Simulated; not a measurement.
# What revPBE0 and PBE-QIDH cost for AlSiPH6

AlSiPH6 (SMILES [AlH2][SiH2]P) has 9 atoms, and is taken here as neutral and with spin multiplicity 3, which need not be its ground state. A run at the PBE-QIDH/aug-pcseg-2 level (288 basis functions) took 20 s, on 2 threads of an Intel Xeon Platinum 8581C (Emerald Rapids).

Neighbour distances include: Si–P 2.27 Å, Al–Si 2.45 Å, P–H 1.42 Å, Si–H 1.49 Å. Single point, computed with an electronic-structure code. Settings: cc-pVTZ-DK (186 functions); unrestricted. revPBE0-D3(BJ) took 17 s on 2 threads of an Intel Xeon Platinum 8581C (Emerald Rapids). Result: energy −878.49450 hartree.

Another geometry was used too. Neighbour distances include: Si–P 2.33 Å, Al–Si 2.39 Å, P–H 1.41 to 1.42 Å, Si–H 1.47 to 1.51 Å. The geometry need not be a minimum. Single point, run with an electronic-structure code. Settings: aug-pcseg-2 (288 functions); unrestricted. PBE-QIDH (15 frozen orbitals) took 20 s on 2 threads of an Intel Xeon Platinum 8581C (Emerald Rapids). Result: energy −876.11307 hartree.

The PBE-QIDH/aug-pcseg-2 run was launched with `dft run in.yaml --threads 2 --pin off --events-out ev --progress --plain --max-ram 4352MiB`.

Each time is the wall time of a single run on a shared host, where other jobs can slow it. The program was a development build of December 2026, and later builds may differ in speed. Unless noted, its times include a search for a lower state from other starts. Results belong to these settings; their convergence is not shown here.
